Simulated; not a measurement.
# What PBE and RPA@PBE cost for Ni2O2

Ni2O2 has 4 atoms, and is taken here as neutral and with spin multiplicity 5, which need not be its ground state. A run at the RPA@PBE/def2-TZVP level (152 basis functions) finished in 5.5 s, on 4 threads of an Arm Neoverse V2, building on an earlier run. Every run below took under a minute.

Neighbour distances: Ni–Ni 2.31 Å, Ni–O 1.64 to 1.82 Å. Single points, computed with an electronic-structure code. Settings: unrestricted; no search from other starts. Each one ran with 4 threads of an Arm Neoverse V2.

| Method | Basis | Energy (hartree) | Correlation energy (hartree) | Wall time | Notes |
| --- | --- | --- | --- | --- | --- |
| PBE-D4 | def2-TZVP (152 functions) | −3166.55091 | – | 3.5 s | started from an earlier run |
| revPBE-D4 | def2-TZVP (152 functions) | −3166.93898 | – | 3.1 s | started from an earlier run |
| r²SCAN-D4 | def2-TZVP (152 functions) | −3167.05437 | – | 16 s | started from an earlier run |
| HF | 6-31G (72 functions) | −3162.84633 | – | 2.8 s |  |
| B3LYP-D4 | def2-TZVP (152 functions) | −3167.21364 | – | 12 s | started from an earlier run |
| HSE06-D4 | def2-TZVP (152 functions) | −3166.45983 | – | 7.5 s | started from an earlier run |
| PBE0-D4 | def2-TZVP (152 functions) | −3166.47419 | – | 8.0 s | started from an earlier run |
| RPA@PBE | def2-TZVP (152 functions) | −3165.54337 | −2.51981 | 5.5 s | 12 frozen orbitals; started from an earlier run |

No ratio to PBE-D4/def2-TZVP is drawn for the higher levels, because of a start from an earlier run. ⟨S²⟩ of the unrestricted determinant reaches 6.86, against 6.00 for a pure spin state.

The RPA@PBE/def2-TZVP run was launched with `dft run in.yaml --threads 4 --pin off --events-out ev --progress --plain --max-ram 3916MiB`.

Each time is the wall time of a single run on a host shared with other jobs, which makes it rough. The program was a development build of December 2026, and later builds may differ in speed. The results hold for the settings shown, and need not be converged.
